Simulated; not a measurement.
# The cost of calculations on C6H10FN

C6H10FN (SMILES CC(F)C1C=CCN1) has 18 atoms, and is taken here as neutral and with spin multiplicity 1. A run at the r²SCAN-D4/def2-SVP level (162 basis functions) took 2.6 s, on 4 threads of an Arm Neoverse V1. Every run below took under ten seconds.

Neighbour distances include: C–F 1.38 Å, C–N 1.47 Å, C–C 1.32 to 1.54 Å, N–H 1.01 Å. Single points, computed with an electronic-structure code. Each run used 4 threads of an Arm Neoverse V1.

| Method | Basis | Energy (hartree) | Wall time | Notes |
| --- | --- | --- | --- | --- |
| r²SCAN-D4 | def2-SVP (162 functions) | −388.71490 | 2.6 s | no search from other starts |
| HF | STO-3G (50 functions) | −382.01195 | 0.24 s |  |

No cost ratio is given, since the runs differ in settings.

The r²SCAN-D4/def2-SVP run was launched with `dft run input.yaml --threads 4 --pin off --max-ram 7830MiB --events-out events.jsonl --progress --plain --runs-dir runs`.

Times are wall-clock times, each measured once on a shared host, where other jobs can slow it. The times of the program are those of a development build of December 2026. Unless noted, its times include a search for a lower state from other starts. Results belong to these settings; their convergence is not shown here.
